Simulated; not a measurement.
Timings for Si3H3F2: r²SCAN, CCSD(T) and more

Si3H3F2 (SMILES F[SiH](F)[Si]=[SiH2]) has 8 atoms, and is taken here as neutral and with spin multiplicity 2. A run at the CCSD(T)/def2-SVP level (97 basis functions) took 18 s, on 2 threads of an Intel Xeon 6975P-C (Granite Rapids).

Neighbour distances: Si–Si 2.25 to 2.37 Å, Si–F 1.61 Å, Si–H 1.49 Å. Single points, computed with an electronic-structure code. Settings: unrestricted. Each one ran with 2 threads of an Intel Xeon 6975P-C (Granite Rapids).

Method   Basis                       Energy (hartree)  Correlation energy (hartree)  Dipole (D)  Wall time  Notes
PBE0     def2-TZVPD (236 functions)  −1069.57770       –                             3.08        17 s       also forces
MP2      def2-TZVPP (230 functions)  −1068.40912       −0.80921                      –           16 s       17 frozen orbitals
CCSD(T)  def2-SVP (97 functions)     −1067.71008       −0.68702                      –           18 s       17 frozen orbitals

No ratio to PBE0/def2-TZVPD is drawn for MP2/def2-TZVPP or CCSD(T)/def2-SVP, since the runs differ in settings. ⟨S²⟩ of the unrestricted determinant reaches 1.08, against 0.75 for a pure spin state.

Another geometry was used too. Neighbour distances: Si–Si 2.23 to 2.30 Å, Si–F 1.62 Å, Si–H 1.46 to 1.48 Å. Single point, computed with an electronic-structure code. Settings: def2-SVP (97 functions); unrestricted; no search from other starts. r²SCAN-D4 took 2.5 s on 2 threads of an Intel Xeon 6975P-C (Granite Rapids). Result: energy −1069.38481 hartree.

The CCSD(T)/def2-SVP run was launched with:
    dft run input.yaml --threads 2 --pin off --max-ram 4350MiB --events-out events.jsonl --progress --plain --runs-dir runs

Each time is the wall time of a single run on a host shared with other jobs, which makes it rough. The program was a development build of December 2026, and later builds may differ in speed. Unless noted, its times include a search for a lower state from other starts. Results belong to these settings; their convergence is not shown here.
